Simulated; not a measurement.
Timings for K3Br3: PBE and r²SCAN

The system is a slab of composition K3Br3. A run at the r²SCAN level (6 atoms, 6×6×1 k mesh) finished in 19 s, on 1 thread of an Intel Xeon Platinum 8488C (Sapphire Rapids). Every run below took under a minute.

Cell: 6 atoms, edges of 4.673, 4.673 and 24.539 Å, angles of 90°, 90° and 120°. Single points with forces and stress, run with an electronic-structure code. Settings: a 6×6×1 k mesh; no spin polarisation. Hardware for each run: 1 thread of an Intel Xeon Platinum 8488C (Sapphire Rapids).

Method  Basis        Gap (eV)  Largest force (eV/Å)  Wall time
PBE     PAW, 420 eV  none      0.535                 11 s
r²SCAN  PAW, 500 eV  none      0.601                 19 s

No ratio is drawn from the two times, since the runs differ in settings. The forces show that the atoms are well away from equilibrium.

The r²SCAN run was launched with:
    dft run input.yaml --threads 1 --pin off --max-ram 3072MiB --backend cpu --events-out ev --progress --plain --runs-dir out

Each time is the wall time of a single run on a shared host, where other jobs can slow it. The program was a development build of December 2026, and later builds may differ in speed. Results belong to these settings; their convergence is not shown here.
